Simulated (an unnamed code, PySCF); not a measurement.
# YBr3: results and run times by method

YBr3 has 4 atoms, and is taken here as neutral and with spin multiplicity 1. A run at the CCSD(T)/def2-SVP level (127 basis functions) took 17 s in the unnamed code, on 4 threads of an Arm Neoverse V2, building on an earlier run.

Neighbour distances: Y–Br 2.59 Å. Single points, computed with the unnamed code. Settings: no search from other starts. Each run used 4 threads of an Arm Neoverse V2.

| Method | Basis | Energy (hartree) | Correlation energy (hartree) | HOMO–LUMO gap (eV) | Wall time | Notes |
| --- | --- | --- | --- | --- | --- | --- |
| PBE-D4 | def2-TZVP (184 functions) | −7759.90241 | – | 3.53 | 1.8 s | core potential; started from an earlier run |
| revPBE-D4 | def2-TZVP (184 functions) | −7760.42698 | – | 3.63 | 1.8 s | core potential; started from an earlier run |
| B97M-V | def2-TZVP (184 functions) | −7759.68519 | – | 4.03 | 9.0 s | core potential; started from an earlier run |
| r²SCAN-D4 | def2-TZVP (184 functions) | −7761.03542 | – | 4.18 | 4.9 s | core potential; started from an earlier run; also forces |
| HF | STO-3G (81 functions) | −10931.90234 | – | 11.13 | 0.55 s |  |
| HSE06-D4 | def2-TZVP (184 functions) | −7760.17238 | – | 4.77 | 3.5 s | core potential; started from an earlier run |
| PBE0-D4 | def2-TZVP (184 functions) | −7760.16008 | – | 5.53 | 3.5 s | core potential; started from an earlier run |
| ωB97M-V | def2-TZVP (184 functions) | −7760.55711 | – | 9.22 | 12 s | core potential; started from an earlier run |
| PBE-QIDH | def2-TZVP (184 functions) | −7759.17438 | – | – | 5.5 s | 27 frozen orbitals; core potential; started from an earlier run |
| MP2 | def2-TZVP (184 functions) | −7756.47899 | −1.04278 | – | 2.9 s | 27 frozen orbitals; core potential; started from an earlier run |
| RPA@PBE | def2-TZVP (184 functions) | −7756.90839 | −1.53632 | – | 4.0 s | 27 frozen orbitals; core potential; started from an earlier run |
| CCSD(T) | def2-SVP (127 functions) | −7755.36095 | −0.87631 | – | 17 s | 27 frozen orbitals; core potential; started from an earlier run |

No ratio to PBE-D4/def2-TZVP is drawn for the higher levels, because of different settings or a start from an earlier run.

Neighbour distances: Y–Br 2.59 Å. Single points, run with PySCF 2.14.0. Settings: core potential. Each one ran with 1 thread of an Intel Xeon at 2.7 GHz.

| Method | Basis | Energy (hartree) | Correlation energy (hartree) | HOMO–LUMO gap (eV) | Dipole (D) | Notes |
| --- | --- | --- | --- | --- | --- | --- |
| SVWN5 | def2-SVPD (157 functions) | −7749.35561 | – | 3.19 | 6.92 | also forces |
| HF | def2-SVP (127 functions) | −7754.44365 | – | 9.02 | 9.41 | also forces |
| PBE0 | def2-SVP (127 functions) | −7759.18785 | – | 4.77 | 7.83 | also forces |
| CCSD | def2-SVP (127 functions) | −7755.30567 | −0.86202 | – | – | 27 frozen orbitals |

The CCSD(T)/def2-SVP run was launched with `dft run in.yaml --threads 4 --pin off --events-out ev --progress --plain --max-ram 3916MiB`.

Times are wall-clock times, each measured once on a shared host, where other jobs can slow it. The times of the unnamed code are those of a development build of December 2026. Results belong to these settings; their convergence is not shown here.
